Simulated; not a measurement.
# Li5H5 at 6 levels of theory: results, times and hardware

Li5H5 has 10 atoms, and is taken here with a charge of +1 and with spin multiplicity 2. A run at the CCSD(T)/def2-TZVPP level (165 basis functions) finished in 3.1 min, on 4 threads of an Arm Neoverse V2, building on an earlier run.

Neighbour distances: Li–Li 2.84 to 2.97 Å, Li–H 1.65 to 1.92 Å. Single points, run with an electronic-structure code. Settings: unrestricted; no search from other starts; started from an earlier run. Hardware for each run: 4 threads of an Arm Neoverse V2.
- PBE-D4 (def2-TZVP, 100 functions; also forces): 1.1 s; energy −40.25156 hartree
- r²SCAN-D4 (def2-TZVP, 100 functions): 1.8 s; energy −40.35594 hartree
- PBE0-D4 (def2-TZVP, 100 functions): 0.75 s; energy −40.27983 hartree
- ωB97M-V (def2-TZVP, 100 functions): 5.5 s; energy −40.31756 hartree
- PBE-QIDH (def2-TZVP, 100 functions; no frozen orbitals): 1.2 s; energy −40.28495 hartree
- CCSD(T) (def2-TZVPP, 165 functions; no frozen orbitals): 3.1 min; energy −40.30013 hartree, correlation energy −0.34038 hartree

No ratio to PBE-D4/def2-TZVP is drawn for the higher levels, since the runs differ in settings.

The CCSD(T)/def2-TZVPP run was launched with `dft run in.yaml --threads 4 --pin off --events-out ev --progress --plain --max-ram 3916MiB`.

Each time is the wall time of a single run on a host shared with other jobs, which makes it rough. The program was a development build of December 2026, and later builds may differ in speed. The results hold for the settings shown, and need not be converged.
